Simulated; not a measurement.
What BLYP and CCSD(T) cost for C3H6O2S

C3H6O2S (SMILES COCOC=S) has 12 atoms, and is taken here as neutral and with spin multiplicity 1. A run at the CCSD(T)/def2-TZVPP level (281 basis functions) needed 6.6 min, on 4 threads of an Arm Neoverse V1.

Neighbour distances: C–S 1.61 Å, C–O 1.32 to 1.43 Å, C–H 1.09 to 1.10 Å. Single points, computed with an electronic-structure code. Each one ran with 4 threads of an Arm Neoverse V1.

Method      Basis                       Energy (hartree)  Correlation energy (hartree)  HOMO–LUMO gap (eV)  Dipole (D)  Wall time  Notes
BLYP-D4     def2-TZVPP (281 functions)  −666.59420        –                             2.89                –           2.7 s
revPBE-D4   def2-TZVPP (281 functions)  −666.52810        –                             2.95                –           3.0 s
B97M-V      def2-TZVPP (281 functions)  −666.50597        –                             3.40                –           13 s
r²SCAN-D4   def2-TZVPP (281 functions)  −666.48308        –                             3.28                3.73        7.0 s      also forces
HSE06-D4    def2-TZVPP (281 functions)  −666.19561        –                             4.29                –           4.8 s
PBE0-D4     def2-TZVPP (281 functions)  −666.21677        –                             5.07                –           4.3 s
r²SCAN0-D4  def2-TZVPP (281 functions)  −666.43923        –                             5.30                –           7.0 s
PBE-QIDH    def2-TZVPP (281 functions)  −666.08221        –                             –                   –           11 s       10 frozen orbitals
MP2         def2-QZVPP (535 functions)  −665.68152        −1.22756                      –                   –           36 s       10 frozen orbitals
RPA@PBE     def2-TZVPP (281 functions)  −666.18619        −1.83184                      –                   –           8.0 s      10 frozen orbitals
CCSD(T)     def2-TZVPP (281 functions)  −665.66484        −1.23450                      –                   –           6.6 min    10 frozen orbitals

At the same numerical settings on the same kind of machine, PBE-QIDH/def2-TZVPP took about 4.0 times as long as BLYP-D4/def2-TZVPP, RPA@PBE/def2-TZVPP about 3.0 times and CCSD(T)/def2-TZVPP about 150 times. No ratio to BLYP-D4/def2-TZVPP is drawn for r²SCAN-D4/def2-TZVPP or MP2/def2-QZVPP, since the runs differ in settings.

The CCSD(T)/def2-TZVPP run was launched with:
    dft run in.yaml --threads 4 --pin off --events-out ev --progress --plain --max-ram 10444MiB

Times are wall-clock times, each measured once on a shared host, where other jobs can slow it. The program was a development build of December 2026, and later builds may differ in speed. Unless noted, its times include a search for a lower state from other starts. Results belong to these settings; their convergence is not shown here.
